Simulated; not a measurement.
# What BLYP and CCSD(T) cost for C2H7SSb

C2H7SSb (SMILES CS[CH2][SbH2]) has 11 atoms, and is taken here as neutral and with spin multiplicity 1. A run at the CCSD(T)/def2-TZVPP level (252 basis functions) finished in 3.6 min, on 4 threads of an Arm Neoverse V1. Every run below took under five minutes.

Neighbour distances: C–Sb 2.18 Å, C–S 1.79 Å, Sb–H 1.71 to 1.72 Å, C–H 1.09 Å. Single points, computed with an electronic-structure code. Settings: core potential. Each one ran with 4 threads of an Arm Neoverse V1.

| Method | Basis | Energy (hartree) | Correlation energy (hartree) | HOMO–LUMO gap (eV) | Dipole (D) | Wall time | Notes |
| --- | --- | --- | --- | --- | --- | --- | --- |
| BLYP-D4 | def2-TZVPP (252 functions) | −718.80493 | – | 3.82 | – | 2.5 s |  |
| revPBE-D4 | def2-TZVPP (252 functions) | −718.86907 | – | 3.92 | – | 2.4 s |  |
| B97M-V | def2-TZVPP (252 functions) | −718.79071 | – | 4.26 | – | 11 s |  |
| r²SCAN-D4 | def2-TZVPP (252 functions) | −718.90675 | – | 4.33 | 1.09 | 5.5 s | also forces |
| HSE06-D4 | def2-TZVPP (252 functions) | −718.64957 | – | 4.99 | – | 3.8 s |  |
| LC-ωPBE | def2-TZVPP (252 functions) | −718.75884 | – | 10.33 | – | 2.9 s |  |
| PBE0-D4 | def2-TZVPP (252 functions) | −718.66463 | – | 5.75 | – | 3.4 s |  |
| B2PLYP | def2-TZVPP (252 functions) | −718.47106 | – | – | – | 6.5 s | 11 frozen orbitals |
| MP2 | def2-QZVPP (476 functions) | −717.80241 | −1.17031 | – | – | 23 s | 11 frozen orbitals |
| RPA@PBE | def2-TZVPP (252 functions) | −717.98394 | −1.42236 | – | – | 6.5 s | 11 frozen orbitals |
| CCSD(T) | def2-TZVPP (252 functions) | −717.58194 | −0.96708 | – | – | 3.6 min | 11 frozen orbitals |

With matching settings and hardware, B2PLYP/def2-TZVPP took about 2.7 times as long as BLYP-D4/def2-TZVPP, RPA@PBE/def2-TZVPP about 2.7 times and CCSD(T)/def2-TZVPP about 89 times. No ratio to BLYP-D4/def2-TZVPP is drawn for r²SCAN-D4/def2-TZVPP or MP2/def2-QZVPP, since the runs differ in settings.

The CCSD(T)/def2-TZVPP run was launched with `dft run in.yaml --threads 4 --pin off --events-out ev --progress --plain --max-ram 10444MiB`.

Each time is the wall time of a single run on a shared host, where other jobs can slow it. The times of the program are those of a development build of December 2026. Unless noted, its times include a search for a lower state from other starts. The results hold for the settings shown, and need not be converged.
